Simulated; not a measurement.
# How long does HSE06 take for MnGa31As32?

The system is a supercell of composition MnGa31As32 with a charge of +1 per cell. A run at the HSE06 level (64 atoms, 1×1×1 shifted k mesh) finished in 1.9 min, on one NVIDIA GB300 GPU and 32 threads of an Arm Neoverse V2. Every run below took under five minutes.

Cell: 64 atoms, edges of 11.320 Å, angles of 90°, 22.67 Å³ per atom. Single points with forces, populations and analysis of states, computed with an electronic-structure code. Settings: a 1×1×1 shifted k mesh; spin-polarised; symmetry off. Each one ran with one NVIDIA GB300 GPU and 32 threads of an Arm Neoverse V2.
- r²SCAN (plane waves to 500 eV with PAW): 16 s; gap 0.44 eV, largest force 0.529 eV/Å, net moment 3.00 μB
- HSE06 (plane waves to 420 eV with PAW): 1.9 min; largest force 0.869 eV/Å

No ratio is drawn from the two times, since the runs differ in settings. At one k point in this cell, the results of HSE06 may be off. The forces show that the atoms are well away from equilibrium.

The HSE06 run was launched with `dft run in.yaml --threads 32 --pin off --max-ram 171000MiB --runs-dir r --events-out ev --progress --plain --backend cuda --devices 0,`.

Each time is the wall time of a single run on a host shared with other jobs, which makes it rough. Other jobs may have used the GPU too. The program was a development build of December 2026, and later builds may differ in speed. With spin, its times can include a search for a lower state. Gaps lie between the cell's highest filled and lowest empty level on the k mesh. Results belong to these settings; their convergence is not shown here.
